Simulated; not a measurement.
# How long does MP2 take for C3H9N6Yb?

C3H9N6Yb has 19 atoms, and is taken here as neutral and with spin multiplicity 2. A run at the MP2/def2-SVP level (252 basis functions) finished in 1.9 min, on 4 threads of an Arm Neoverse V1, building on an earlier run. Every run below took under ten minutes.

Neighbour distances include: Yb–N 2.36 to 2.38 Å, Yb–C 2.74 to 2.76 Å, C–N 1.33 Å, N–H 1.02 Å. Single points, computed with an electronic-structure code. Settings: unrestricted; no search from other starts; core potential. Each one ran with 4 threads of an Arm Neoverse V1.

| Method | Basis | Energy (hartree) | Correlation energy (hartree) | Dipole (D) | Wall time | Notes |
| --- | --- | --- | --- | --- | --- | --- |
| PBE-D4 | def2-SVP (252 functions) | −1607.11288 | – | – | 17 s | started from an earlier run |
| r²SCAN-D4 | def2-TZVP (429 functions) | −1607.16435 | – | 1.13 | 5.3 min | started from an earlier run; also forces |
| HF | def2-mTZVPP (318 functions) | −1601.39022 | – | 8.75 | 34 s | also forces |
| B3LYP-D4 | def2-TZVP (429 functions) | −1608.00206 | – | – | 2.5 min | started from an earlier run |
| PBE0-D4 | def2-SVP (252 functions) | −1606.75590 | – | – | 72 s | started from an earlier run |
| MP2 | def2-SVP (252 functions) | −1603.63273 | −2.50332 | – | 1.9 min | 13 frozen orbitals; started from an earlier run |

No ratio to PBE-D4/def2-SVP is drawn for the higher levels, because of different settings or a start from an earlier run. ⟨S²⟩ of the unrestricted determinant reaches 1.00, against 0.75 for a pure spin state.

The MP2/def2-SVP run was launched with `dft run in.yaml --threads 4 --pin off --events-out ev --progress --plain --max-ram 6963MiB`.

Times are wall-clock times, each measured once on a host shared with other jobs, which makes it rough. The program was a development build of December 2026, and later builds may differ in speed. Results belong to these settings; their convergence is not shown here.
